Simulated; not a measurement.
# Timings for PtZn2O3: PBE and r²SCAN

The system is a crystal of composition PtZn2O3. A run at the r²SCAN level (6 atoms, 10×10×8 k mesh) needed 3.3 min, on 1 thread of an Intel Xeon at 2.7 GHz.

Cell: 6 atoms, space group Cm, edges of 3.559, 4.032 and 5.484 Å, angles of 111.6°, 91.8° and 90°, 12.19 Å³ per atom. Single points, computed with an electronic-structure code. Settings: a 10×10×8 k mesh; no spin polarisation. Each one ran with 1 thread of an Intel Xeon at 2.7 GHz.
- PBE (plane waves to 420 eV with PAW; started from an earlier run; also bands on a path): 2.1 min; gap 0.51 eV
- r²SCAN (plane waves to 500 eV with PAW; also forces and stress): 3.3 min; gap 0.89 eV, pressure −6.0 GPa, largest force 0.160 eV/Å

No cost ratio is given, since the runs differ in settings.

The r²SCAN run was launched with `dft run input.yaml --threads 1 --pin off --max-ram 2560MiB --backend cpu --events-out ev --progress --plain --runs-dir out`.

Each time is the wall time of a single run on a shared host, where other jobs can slow it. The program was a development build of December 2026, and later builds may differ in speed. Gaps are read on the k mesh, which can miss the band edges. The results hold for the settings shown, and need not be converged.
